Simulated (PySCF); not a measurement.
# C3H7NSi: results and run times by method

C3H7NSi (SMILES [SiH3]CC1C=N1) has 12 atoms, and is taken here as neutral and with spin multiplicity 1. An NMR calculation at the B3LYP/pcSseg-2 level (285 basis functions) needed 31 s in PySCF, on 1 thread of an Arm Neoverse V2. Every run below took under a minute.

Neighbour distances include: Si–C 1.89 Å, C–N 1.25 to 1.52 Å, C–C 1.45 to 1.51 Å, Si–H 1.49 to 1.50 Å. NMR calculations, run with PySCF 2.14.0 (with in-house routines). Settings: pcSseg-2 (285 functions); density fitting.

| Method | Mean C shielding (ppm) | Mean H shielding (ppm) | HOMO–LUMO gap (eV) | Wall time | Hardware |
| --- | --- | --- | --- | --- | --- |
| LDA | 100.6 | 26.89 | 4.38 | 33 s | 1 thread, Arm Neoverse V2 |
| PBE | 102.0 | 27.39 | 4.52 | 39 s | 1 thread, Arm Neoverse V2 |
| B3LYP | 101.6 | 27.66 | 6.50 | 31 s | 1 thread, Arm Neoverse V2 |
| PBE0 | 107.0 | 27.49 | 6.99 | 32 s | 1 thread, Arm Neoverse V1 |

At the same numerical settings on the same kind of machine, B3LYP took about 0.81 times as long as PBE. A ratio under one can come from fewer iterations or a quieter host. No ratio to PBE is drawn for PBE0, since the runs differ in hardware.

Each time is the wall time of a single run on a shared host, where other jobs can slow it. Results belong to these settings; their convergence is not shown here.
